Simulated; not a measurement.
# ScGe2: results and run times by method

The system is a crystal of composition ScGe2. A relaxation of the atoms at the r²SCAN level (6 atoms, 10×10×10 k mesh) needed 9.8 min, on 2 threads of an Intel Xeon at 2.5 GHz (Skylake/Cascade Lake).

Starting cell: 6 atoms, space group Cmcm, edges of 7.789, 7.789 and 3.792 Å, angles of 90°, 90° and 151.3°, 18.40 Å³ per atom. Relaxations of the atoms, computed with an electronic-structure code. Settings: a 10×10×10 k mesh; no spin polarisation.

| Method | Basis | Gap (eV) | Wall time | Hardware |
| --- | --- | --- | --- | --- |
| PBE | PAW, 420 eV | none | 1.9 min | 2 threads, Arm Neoverse V2 |
| PBEsol | PAW, 420 eV | none | 2.4 min | 2 threads, Arm Neoverse V2 |
| r²SCAN | PAW, 500 eV | none | 9.8 min | 2 threads, Intel Xeon at 2.5 GHz (Skylake/Cascade Lake) |

No ratio to PBE is drawn for r²SCAN, since the runs differ in hardware and settings.

The r²SCAN run was launched with `dft run input.yaml --threads 2 --pin off --max-ram 5120MiB --backend cpu --events-out ev --progress --plain --runs-dir out`.

Each time is the wall time of a single run on a host shared with other jobs, which makes it rough. The times of the program are those of a development build of December 2026. The results hold for the settings shown, and need not be converged.
